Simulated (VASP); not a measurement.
The cost of calculations on Sc2Ta

The system is a crystal of composition Sc2Ta. A run at the r²SCAN level (6 atoms, 6×6×6 k mesh) finished in 15 min in VASP, with 1 MPI rank on an AMD EPYC (Zen 5).

Cell: 6 atoms, space group Cmcm, edges of 5.549, 5.549 and 4.907 Å, angles of 90°, 90° and 59.2°, 21.63 Å³ per atom. Single points with forces and stress, computed with VASP 6.6.1. Settings: a 6×6×6 k mesh; no spin polarisation.

Method  Basis                       Gap (eV)  Pressure (GPa)  Largest force (eV/Å)  Wall time  Hardware
PBE     PAW (Sc_sv, Ta_pv), 500 eV  none      0.1             0.003                 2.7 min    1 MPI rank, Intel Xeon
r²SCAN  PAW (Sc_sv, Ta_pv), 550 eV  none      0.1             0.033                 15 min     1 MPI rank, AMD EPYC (Zen 5)

No cost ratio is given, since the runs differ in hardware and settings. The time of r²SCAN includes a first step with PBE, which took 3.8 min.

Each step of the r²SCAN run was launched with:
    mpirun -np 1 vasp_std > vasp.out

Each time is the wall time of a single run on a host shared with other jobs, which makes it rough. Results belong to these settings; their convergence is not shown here.
